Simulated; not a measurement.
# C2H4BFO at 2 levels of theory: results, times and hardware

C2H4BFO (SMILES BC1OC1F) has 9 atoms, and is taken here as neutral and with spin multiplicity 3, which need not be its ground state. A run at the PBE0/def2-TZVPD level (227 basis functions) finished in 15 s, on 2 threads of an Intel Xeon 6975P-C (Granite Rapids). Every run below took under a minute.

Neighbour distances include: C–F 1.36 Å, C–O 1.36 to 1.49 Å, C–C 1.51 Å, B–C 1.54 Å. Single point, computed with an electronic-structure code. Settings: def2-TZVPD (227 functions); unrestricted. PBE0 took 15 s on 2 threads of an Intel Xeon 6975P-C (Granite Rapids). Result: energy −278.09948 hartree.

Another geometry was used too. Neighbour distances include: C–F 1.35 Å, C–O 1.35 to 1.44 Å, C–C 1.48 Å, B–C 1.55 Å. Single point, computed with an electronic-structure code. Settings: def2-SVP (90 functions); unrestricted; no search from other starts. r²SCAN-D4 took 1.7 s on 2 threads of an Intel Xeon 6975P-C (Granite Rapids). Result: energy −277.93516 hartree.

The PBE0/def2-TZVPD run was launched with `dft run input.yaml --threads 2 --pin off --max-ram 5220MiB --events-out events.jsonl --progress --plain --runs-dir runs`.

Each time is the wall time of a single run on a host shared with other jobs, which makes it rough. The program was a development build of December 2026, and later builds may differ in speed. Unless noted, its times include a search for a lower state from other starts. Results belong to these settings; their convergence is not shown here.
